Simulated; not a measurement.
# Al5As4H16: results and run times by method

Al5As4H16 has 25 atoms, and is taken here with a charge of −1 and with spin multiplicity 3, which need not be its ground state. A run at the CCSD/6-31G level (205 basis functions) needed 81 s, on one NVIDIA H100 GPU and 2 threads of an AMD EPYC 7R13 (Zen 3). Every run below took under five minutes.

Neighbour distances: Al–As 2.50 to 2.54 Å, As–H 1.53 Å, Al–H 1.61 Å. Single points, computed with an electronic-structure code. Settings: def2-TZVP (473 functions); unrestricted; no search from other starts; density fitting. Each run used one NVIDIA H100 GPU and 2 threads of an AMD EPYC 7R13 (Zen 3).

| Method | Energy (hartree) | Wall time | Notes |
| --- | --- | --- | --- |
| PBE-D4 | −10163.37555 | 29 s | started from an earlier run |
| PBE0-D4 | −10163.75499 | 40 s |  |

No cost ratio is given, since the runs differ in settings. The highest filled level lies above zero in at least one run, where the extra charge is then held only by the finite basis. A busy host probably lengthened the runs of PBE-D4 and PBE0-D4.

Another geometry was used too. Neighbour distances: Al–As 2.80 to 2.85 Å, As–H 1.71 to 1.72 Å, Al–H 1.80 to 1.81 Å. The geometry need not be a minimum. Single point, computed with an electronic-structure code. Settings: 6-31G (205 functions); unrestricted; no search from other starts. CCSD (61 frozen orbitals) took 81 s on one NVIDIA H100 GPU and 2 threads of an AMD EPYC 7R13 (Zen 3). Result: energy −10155.10397 hartree, correlation energy −1.17189 hartree.

The CCSD/6-31G run was launched with `dft run in.yaml --threads 2 --pin off --events-out ev --progress --plain --max-ram 20480MiB --backend cuda --devices 0, --max-vram 18GiB`.

Times are wall-clock times, each measured once on a shared host, where other jobs can slow it. Other jobs may have used the GPU too. The times of the program are those of a development build of December 2026. The results hold for the settings shown, and need not be converged.
